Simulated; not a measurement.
# C2H7OSi at 2 levels of theory: results, times and hardware

C2H7OSi (SMILES C1C[SiH2][OH+]1) has 11 atoms, and is taken here with a charge of +1 and with spin multiplicity 1. A run at the r²SCAN-D4/def2-SVP level (95 basis functions) finished in 1.8 s, on 2 threads of an Arm Neoverse V1. Every run below took under ten seconds.

Neighbour distances include: Si–O 1.86 Å, Si–C 1.91 Å, C–O 1.45 Å, C–C 1.53 Å. Single points, run with an electronic-structure code. Each run used 2 threads of an Arm Neoverse V1.
- r²SCAN-D4 (def2-SVP, 95 functions; no search from other starts): 1.8 s; energy −444.54018 hartree
- HF (STO-3G, 31 functions): 0.14 s; energy −438.19793 hartree

No cost ratio is given, since the runs differ in settings.

The r²SCAN-D4/def2-SVP run was launched with `dft run input.yaml --threads 2 --pin off --max-ram 4350MiB --events-out events.jsonl --progress --plain --runs-dir runs`.

Each time is the wall time of a single run on a shared host, where other jobs can slow it. The times of the program are those of a development build of December 2026. Unless noted, its times include a search for a lower state from other starts. The results hold for the settings shown, and need not be converged.
